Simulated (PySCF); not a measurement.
# BSiPH5Cl at 5 levels of theory: results, times and hardware

BSiPH5Cl (SMILES [SiH3]PBCl) has 9 atoms, and is taken here as neutral and with spin multiplicity 1. An NMR calculation at the B3LYP/pcSseg-2 level (235 basis functions) needed 17 s in PySCF, on 1 thread of an Arm Neoverse V2. Every run below took under a minute.

Neighbour distances include: Si–P 2.25 Å, B–Cl 1.75 Å, B–P 1.88 Å, P–H 1.42 Å. NMR calculations, run with PySCF 2.14.0 (with in-house routines). Settings: pcSseg-2 (235 functions); density fitting.

| Method | Mean H shielding (ppm) | HOMO–LUMO gap (eV) | Wall time | Hardware |
| --- | --- | --- | --- | --- |
| BP86 | 26.46 | 3.76 | 22 s | 1 thread, Arm Neoverse V2 |
| PBE | 26.38 | 3.73 | 22 s | 1 thread, Arm Neoverse V2 |
| B3LYP | 26.79 | 5.31 | 17 s | 1 thread, Arm Neoverse V2 |
| PBE0 | 26.56 | 5.69 | 20 s | 1 thread, Arm Neoverse V1 |

At the same numerical settings on the same kind of machine, B3LYP took about 0.75 times as long as PBE. A ratio under one can come from fewer iterations or a quieter host. No ratio to PBE is drawn for PBE0, since the runs differ in hardware.

Another geometry was used too. Neighbour distances include: Si–P 2.23 Å, B–Cl 1.71 Å, B–P 1.85 Å, P–H 1.38 Å. Single point, run with PySCF 2.14.0. Settings: 6-31G* (78 functions). CCSD(T) (16 frozen orbitals) took 14 s on 1 thread of an Arm Neoverse V1. Result: energy −1117.19797 hartree, correlation energy −0.45626 hartree.

The CCSD(T)/6-31G* run was launched with `OMP_NUM_THREADS=1 python calc.py`.

Each time is the wall time of a single run on a shared host, where other jobs can slow it. The results hold for the settings shown, and need not be converged.
